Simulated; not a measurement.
# C3H8BGa at 2 levels of theory: results, times and hardware

C3H8BGa (SMILES [BH2][GaH][C](=C)C) has 13 atoms, and is taken here as neutral and with spin multiplicity 3, which need not be its ground state. A run at the RPA@HF/aug-cc-pVTZ level (427 basis functions) took 2.3 min, on 4 threads of an Arm Neoverse V2. Every run below took under five minutes.

Neighbour distances include: Ga–C 1.97 Å, Ga–B 2.07 Å, C–C 1.34 to 1.50 Å, Ga–H 1.58 Å. Single point, computed with an electronic-structure code. Settings: aug-cc-pVTZ (427 functions); restricted open-shell. RPA@HF (13 frozen orbitals) took 2.3 min on 4 threads of an Arm Neoverse V2. Result: energy −2067.06251 hartree, correlation energy −0.95434 hartree.

Another geometry was used too. Neighbour distances include: Ga–C 1.89 Å, Ga–B 1.99 Å, C–C 1.28 to 1.44 Å, Ga–H 1.52 Å. The geometry need not be a minimum. Single point with forces, computed with an electronic-structure code. Settings: cc-pVDZ (123 functions); unrestricted. BHLYP-D3(BJ)-ATM took 2.4 s on 4 threads of an Arm Neoverse V2. Result: energy −2068.48269 hartree, dipole 3.16 D.

The RPA@HF/aug-cc-pVTZ run was launched with `dft run in.yaml --threads 4 --pin off --events-out ev --progress --plain --max-ram 10444MiB`.

Each time is the wall time of a single run on a shared host, where other jobs can slow it. The program was a development build of December 2026, and later builds may differ in speed. Unless noted, its times include a search for a lower state from other starts. Results belong to these settings; their convergence is not shown here.
